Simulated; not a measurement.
# CH2S2 at 14 levels of theory: results, times and hardware

CH2S2 (SMILES S=CS) has 5 atoms, and is taken here as neutral and with spin multiplicity 1. A run at the CCSD(T)/def2-TZVPP level (143 basis functions) finished in 10 s, on 2 threads of an Arm Neoverse V1. Every run below took under five minutes.

Neighbour distances: C–S 1.61 to 1.72 Å, S–H 1.35 Å, C–H 1.09 Å. Single points, run with an electronic-structure code.

| Method | Basis | Energy (hartree) | Correlation energy (hartree) | HOMO–LUMO gap (eV) | Wall time | Hardware | Notes |
| --- | --- | --- | --- | --- | --- | --- | --- |
| LDA | def2-TZVPP (143 functions) | −832.61098 | – | 2.32 | 0.70 s | 2 threads, Arm Neoverse V1 |  |
| BLYP-D4 | def2-TZVPP (143 functions) | −835.70814 | – | 2.38 | 1.1 s | 2 threads, Arm Neoverse V1 |  |
| B97M-V | def2-TZVPP (143 functions) | −835.51086 | – | 2.82 | 4.8 s | 2 threads, Arm Neoverse V1 |  |
| r²SCAN-D4 | def2-TZVPP (143 functions) | −835.63631 | – | – | 2.4 s | 2 threads, Arm Neoverse V2 |  |
| HSE06-D4 | def2-TZVPP (143 functions) | −835.37248 | – | 3.66 | 1.8 s | 2 threads, Arm Neoverse V1 |  |
| PBE0-D4 | def2-TZVPP (143 functions) | −835.38933 | – | 4.44 | 1.6 s | 2 threads, Arm Neoverse V1 |  |
| ωB97X-V | def2-TZVPP (143 functions) | −835.57338 | – | 8.93 | 4.1 s | 2 threads, Arm Neoverse V1 |  |
| PBE-QIDH | def2-TZVPP (143 functions) | −835.20450 | – | – | 2.7 s | 2 threads, Arm Neoverse V1 | 11 frozen orbitals |
| MP2 | def2-QZVPP (257 functions) | −834.68092 | −0.55028 | – | 7.0 s | 2 threads, Arm Neoverse V1 | 11 frozen orbitals |
| RPA@PBE | def2-TZVPP (143 functions) | −834.91851 | −0.85274 | – | 2.2 s | 2 threads, Arm Neoverse V1 | 11 frozen orbitals |
| CCSD(T) | def2-TZVPP (143 functions) | −834.67875 | −0.57228 | – | 10 s | 2 threads, Arm Neoverse V1 | 11 frozen orbitals |

At the same numerical settings on the same kind of machine, PBE-QIDH/def2-TZVPP took about 2.4 times as long as BLYP-D4/def2-TZVPP, RPA@PBE/def2-TZVPP about 1.9 times and CCSD(T)/def2-TZVPP about 8.7 times. No ratio to BLYP-D4/def2-TZVPP is drawn for r²SCAN-D4/def2-TZVPP or MP2/def2-QZVPP, since the runs differ in hardware or settings.

Neighbour distances at the start: C–S 1.63 to 1.75 Å, S–H 1.37 Å, C–H 1.11 Å. Geometry optimisations, computed with an electronic-structure code.

| Method | Basis | Energy (hartree) | Dipole (D) | Wall time | Hardware | Notes |
| --- | --- | --- | --- | --- | --- | --- |
| PBE-D4 | def2-SVP (60 functions) | −835.00266 | 2.81 | 3.9 s | 2 threads, Arm Neoverse V1 |  |
| r²SCAN-D4 | def2-TZVPP (143 functions) | −835.63424 | 2.95 | 11 s | 4 threads, Arm Neoverse V2 |  |
| B3LYP-D4 | def2-TZVPP (143 functions) | −835.75396 | 2.83 | 6.6 s | 4 threads, Arm Neoverse V2 |  |
| B2PLYP | def2-TZVPP (143 functions) | −835.42226 | – | 2.1 min | 4 threads, Intel Xeon at 2.5 GHz (Skylake/Cascade Lake) | 11 frozen orbitals |

No ratio to PBE-D4/def2-SVP is drawn for r²SCAN-D4/def2-TZVPP, B3LYP-D4/def2-TZVPP or B2PLYP/def2-TZVPP, since the runs differ in hardware and settings.

Neighbour distances at the start: C–S 1.61 to 1.72 Å, S–H 1.35 Å, C–H 1.09 Å. Geometry optimisations, computed with an electronic-structure code.

| Method | Basis | Energy (hartree) | Correlation energy (hartree) | Wall time | Hardware | Notes |
| --- | --- | --- | --- | --- | --- | --- |
| MP2 | def2-TZVPP (143 functions) | −834.61353 | −0.50893 | 24 s | 2 threads, Arm Neoverse V1 | 11 frozen orbitals |
| CCSD(T) | cc-pV(T+d)Z | −834.69050 | −0.57292 | 3.3 min | 4 threads, Arm Neoverse V1 | 11 frozen orbitals |

No ratio is drawn from the two times, since the runs differ in hardware and settings.

The CCSD(T)/def2-TZVPP run was launched with `dft run in.yaml --threads 2 --pin off --events-out ev --progress --plain --max-ram 4352MiB`.

Times are wall-clock times, each measured once on a host shared with other jobs, which makes it rough. The times of the program are those of a development build of December 2026. Unless noted, its times include a search for a lower state from other starts. The results hold for the settings shown, and need not be converged.
